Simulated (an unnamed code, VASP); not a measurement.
# How long does r²SCAN take for TaSi?

The system is a crystal of composition TaSi. A relaxation of cell and atoms at the r²SCAN level (2 atoms, 14×14×14 k mesh) took 12 min in VASP, with 1 MPI rank on an Intel Xeon Platinum 8259CL (Cascade Lake).

Starting cell: 2 atoms, space group Pm-3m, edges of 3.134 Å, angles of 90°, 15.39 Å³ per atom. Relaxation of cell and atoms, run with VASP 6.6.1. Settings: plane waves to 600 eV with PAW (Si, Ta_pv); a 14×14×14 k mesh; no spin polarisation. r²SCAN took 12 min with 1 MPI rank on an Intel Xeon Platinum 8259CL (Cascade Lake). Result: relaxed volume 15.45 Å³/atom, no gap.

The time of r²SCAN includes a first step with PBE, which took 53 s.

Starting cell: 2 atoms, space group Pm-3m, edges of 3.122 Å, angles of 90°, 15.21 Å³ per atom. Relaxation of cell and atoms, computed with the unnamed code. Settings: plane waves to 420 eV with PAW; a 14×14×14 k mesh; no spin polarisation; PBEsol. Result: relaxed volume 15.25 Å³/atom, no gap.

Each step of the r²SCAN run was launched with `mpirun -np 1 vasp_std > vasp.out`.

Times are wall-clock times, each measured once on a shared host, where other jobs can slow it. The unnamed code was a development build of December 2026. Results belong to these settings; their convergence is not shown here.
